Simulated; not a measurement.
# Timings for CH5OSn: HF and r²SCAN

CH5OSn has 8 atoms, and is taken here with a charge of +1 and with spin multiplicity 1. A run at the r²SCAN-D4/def2-SVP level (79 basis functions) took 3.0 s, on 1 thread of an Arm Neoverse N1. Every run below took under ten seconds.

Neighbour distances: C–O 1.21 Å, Sn–H 2.01 Å, C–H 1.10 Å. No bond of normal length joins CH2O, SnH, H and H, which come within 0.88 Å. Single points, run with an electronic-structure code. Hardware for each run: 1 thread of an Arm Neoverse N1.
- r²SCAN-D4 (def2-SVP, 79 functions; no search from other starts; core potential): 3.0 s; energy −330.17809 hartree
- HF (STO-3G, 42 functions): 0.81 s; energy −6077.07743 hartree

No cost ratio is given, since the runs differ in settings.

The r²SCAN-D4/def2-SVP run was launched with `dft run input.yaml --threads 1 --pin off --max-ram 2610MiB --events-out events.jsonl --progress --plain --runs-dir runs`.

Each time is the wall time of a single run on a host shared with other jobs, which makes it rough. The program was a development build of December 2026, and later builds may differ in speed. Unless noted, its times include a search for a lower state from other starts. The results hold for the settings shown, and need not be converged.
